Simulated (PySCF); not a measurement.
# What PBE0 and B3LYP cost for C7H13FO

C7H13FO (SMILES COC1CCCCC1F) has 22 atoms, and is taken here as neutral and with spin multiplicity 1. An NMR calculation at the B3LYP/pcSseg-1 level (218 basis functions) finished in 46 s in PySCF, on 1 thread of an Arm Neoverse V1. Every run below took under a minute.

Neighbour distances: C–F 1.38 Å, C–O 1.40 to 1.41 Å, C–C 1.52 to 1.54 Å, C–H 1.09 to 1.11 Å. NMR calculation, computed with PySCF 2.14.0 (with in-house routines). Settings: pcSseg-1 (218 functions); density fitting; continuum solvent, dichloromethane. B3LYP took 46 s on 1 thread of an Arm Neoverse V1. Result: mean C shielding 130.7 ppm, mean H shielding 29.26 ppm, HOMO–LUMO gap 8.20 eV.

Another geometry was used too. Neighbour distances: C–F 1.39 Å, C–O 1.41 Å, C–C 1.52 to 1.54 Å, C–H 1.09 to 1.10 Å. NMR calculation, computed with PySCF 2.14.0 (with in-house routines). Settings: pcSseg-1 (218 functions); density fitting. PBE0 took 39 s on 1 thread of an Arm Neoverse V2. Result: mean C shielding 132.8 ppm, mean H shielding 29.30 ppm, HOMO–LUMO gap 8.54 eV.

Times are wall-clock times, each measured once on a shared host, where other jobs can slow it. Results belong to these settings; their convergence is not shown here.
